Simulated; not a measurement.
# Timings for C8H18: MP2 and B3LYP

C8H18 (SMILES CCCCCCCC) has 26 atoms, and is taken here as neutral and with spin multiplicity 3, which need not be its ground state. A run at the B3LYP-D4/def2-TZVP level (356 basis functions) needed 5.1 min, on 4 threads of an Arm Neoverse V1. Every run below took under ten minutes.

Neighbour distances: C–C 1.53 Å, C–H 1.09 to 1.10 Å. Single point with forces, computed with an electronic-structure code. Settings: def2-TZVP (356 functions); unrestricted. B3LYP-D4 took 5.1 min on 4 threads of an Arm Neoverse V1. Result: energy −315.55050 hartree, dipole 1.05 D.

Another geometry was used too. Neighbour distances: C–C 1.52 Å, C–H 1.09 to 1.10 Å. Single point, computed with an electronic-structure code. Settings: STO-3G (58 functions); unrestricted. MP2 (8 frozen orbitals) took 5.1 s on 1 thread of an Intel Xeon 6975P-C (Granite Rapids). Result: energy −309.59218 hartree, correlation energy −0.40212 hartree.

The B3LYP-D4/def2-TZVP run was launched with `dft run input.yaml --threads 4 --pin off --max-ram 11264MiB --backend cpu --events-out ev --progress --plain --runs-dir out`.

Each time is the wall time of a single run on a shared host, where other jobs can slow it. The times of the program are those of a development build of December 2026. Unless noted, its times include a search for a lower state from other starts. Results belong to these settings; their convergence is not shown here.
